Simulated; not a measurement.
# SnCl4: results and run times by method

SnCl4 has 5 atoms, and is taken here with a charge of +1 and with spin multiplicity 2. A run at the CCSD(T)/def2-SVP level (98 basis functions) finished in 2.6 min, on 1 thread of an Arm Neoverse V1. Every run below took under five minutes.

Neighbour distances: Sn–Cl 2.34 Å. Single points, computed with an electronic-structure code. Settings: def2-SVP (98 functions); unrestricted; core potential. Each run used 1 thread of an Arm Neoverse V1.

| Method | Energy (hartree) | Correlation energy (hartree) | Wall time | Notes |
| --- | --- | --- | --- | --- |
| PBE | −2053.53915 | – | 48 s |  |
| SVWN5 | −2048.03261 | – | 26 s |  |
| HF | −2050.52750 | – | 31 s |  |
| B3LYP | −2054.39647 | – | 72 s |  |
| CAM-B3LYP | −2054.28067 | – | 51 s |  |
| PBE0-D4 | −2053.67776 | – | 92 s |  |
| B2PLYP | −2053.39843 | – | 68 s | 24 frozen orbitals |
| MP2 | −2051.13035 | −0.60285 | 74 s | 24 frozen orbitals |
| RPA@PBE | −2051.51680 | −1.09275 | 65 s | 24 frozen orbitals |
| CCSD(T) | −2051.20483 | −0.67733 | 2.6 min | 24 frozen orbitals |

No ratio to PBE is drawn for the higher levels, because of different settings or searches for a lower state. MP2 gives 89 % of the correlation energy of CCSD(T).

Another geometry was used too. Neighbour distances: Sn–Cl 2.33 Å. Single points, run with an electronic-structure code. Settings: def2-TZVP (198 functions); unrestricted; no search from other starts; core potential; started from an earlier run. Each run used 2 threads of an Arm Neoverse V2.

| Method | Energy (hartree) | Wall time |
| --- | --- | --- |
| PBE-D4 | −2054.19779 | 16 s |
| r²SCAN-D4 | −2054.89396 | 38 s |

No cost ratio is given, because of a start from an earlier run.

The CCSD(T)/def2-SVP run was launched with `dft run molecule.yaml --threads 1 --pin off --max-ram 3480MiB --events-out events.jsonl --progress --plain --runs-dir runs`.

Times are wall-clock times, each measured once on a shared host, where other jobs can slow it. The times of the program are those of a development build of December 2026. Unless noted, its times include a search for a lower state from other starts. The results hold for the settings shown, and need not be converged.
